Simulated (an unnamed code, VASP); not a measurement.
# Cs2CrCl6: results and run times by method

The system is a crystal of composition Cs2CrCl6. A run at the r²SCAN level (9 atoms, 4×4×4 k mesh) needed 10 min in VASP, with 1 MPI rank on an Intel Xeon Platinum 8375C (Ice Lake).

Starting cell: 9 atoms, space group Fm-3m, edges of 7.261 Å, angles of 60°, 30.07 Å³ per atom. Relaxation of cell and atoms, computed with the unnamed code. Further output: populations. Settings: plane waves to 420 eV with PAW; a 4×4×4 k mesh; spin-polarised; PBE-D3(BJ). Result: relaxed volume 29.59 Å³/atom, no gap, net moment 2.00 μB.

Another cell: 9 atoms, space group Fm-3m, edges of 7.471 Å, angles of 60°, 32.77 Å³ per atom. Single point with forces and stress, run with VASP 6.6.1. Settings: plane waves to 550 eV with PAW (Cl, Cr_pv, Cs_sv); a 4×4×4 k mesh; no spin polarisation. r²SCAN took 10 min with 1 MPI rank on an Intel Xeon Platinum 8375C (Ice Lake). Result: no gap, pressure 11.9 GPa, largest force 5.999 eV/Å.

The forces show that the atoms are well away from equilibrium. The time of r²SCAN includes a first step with PBE, which took 2.9 min.

Each step of the r²SCAN run was launched with `mpirun -np 1 vasp_std > vasp.out`.

Times are wall-clock times, each measured once on a host shared with other jobs, which makes it rough. The unnamed code was a development build of December 2026. The results hold for the settings shown, and need not be converged.
